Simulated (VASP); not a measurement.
# BeAg at 2 levels of theory: results, times and hardware

The system is a periodic cell of composition BeAg. A run at the r²SCAN level (2 atoms, 3×3×2 shifted k mesh) needed 20 s in VASP, with 1 MPI rank on an Intel Xeon. Every run below took under a minute.

Cell: 2 atoms, space group P1, edges of 2.698, 2.935 and 4.428 Å, angles of 92.3°, 90.8° and 123.9°, 14.52 Å³ per atom. Single points with forces and stress, run with VASP 6.6.1. Settings: a 3×3×2 shifted k mesh; no spin polarisation.

| Method | Basis | Gap (eV) | Pressure (GPa) | Largest force (eV/Å) | Wall time | Hardware |
| --- | --- | --- | --- | --- | --- | --- |
| PBE | PAW (Ag, Be), 600 eV | none | 3.8 | 1.748 | 5.2 s | 1 MPI rank, AMD EPYC (Zen 5) |
| r²SCAN | PAW (Ag, Be), 660 eV | none | 2.2 | 1.766 | 20 s | 1 MPI rank, Intel Xeon |

No ratio is drawn from the two times, since the runs differ in hardware and settings. The forces show that the atoms are well away from equilibrium. The time of r²SCAN includes a first step with PBE, which took 6.8 s.

Each step of the r²SCAN run was launched with `mpirun -np 1 vasp_std > vasp.out`.

Each time is the wall time of a single run on a shared host, where other jobs can slow it. The 3×3×2 mesh is coarse, and a denser one would cost more. The results hold for the settings shown, and need not be converged.
